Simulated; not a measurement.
# BSiSbNH8 at 2 levels of theory: results, times and hardware

BSiSbNH8 (SMILES [SiH2]=[NH+][BH2-][SbH3+]) has 12 atoms, and is taken here with a charge of +1 and with spin multiplicity 1. A run at the r²SCAN-D4/def2-SVP level (112 basis functions) took 2.3 s, on 2 threads of an Intel Xeon Platinum 8375C (Ice Lake). Every run below took under ten seconds.

Neighbour distances include: B–Sb 2.27 Å, Si–N 1.66 Å, B–N 1.57 Å, Sb–H 1.65 to 1.66 Å. Single points, run with an electronic-structure code. Each one ran with 2 threads of an Intel Xeon Platinum 8375C (Ice Lake).

| Method | Basis | Energy (hartree) | HOMO–LUMO gap (eV) | Wall time | Notes |
| --- | --- | --- | --- | --- | --- |
| r²SCAN-D4 | def2-SVP (112 functions) | −613.71851 | 3.62 | 2.3 s | no search from other starts; core potential |
| HF | STO-3G (54 functions) | −6619.58547 | – | 0.77 s |  |

No cost ratio is given, since the runs differ in settings.

The r²SCAN-D4/def2-SVP run was launched with `dft run input.yaml --threads 2 --pin off --max-ram 4350MiB --events-out events.jsonl --progress --plain --runs-dir runs`.

Each time is the wall time of a single run on a host shared with other jobs, which makes it rough. The program was a development build of December 2026, and later builds may differ in speed. Unless noted, its times include a search for a lower state from other starts. Results belong to these settings; their convergence is not shown here.
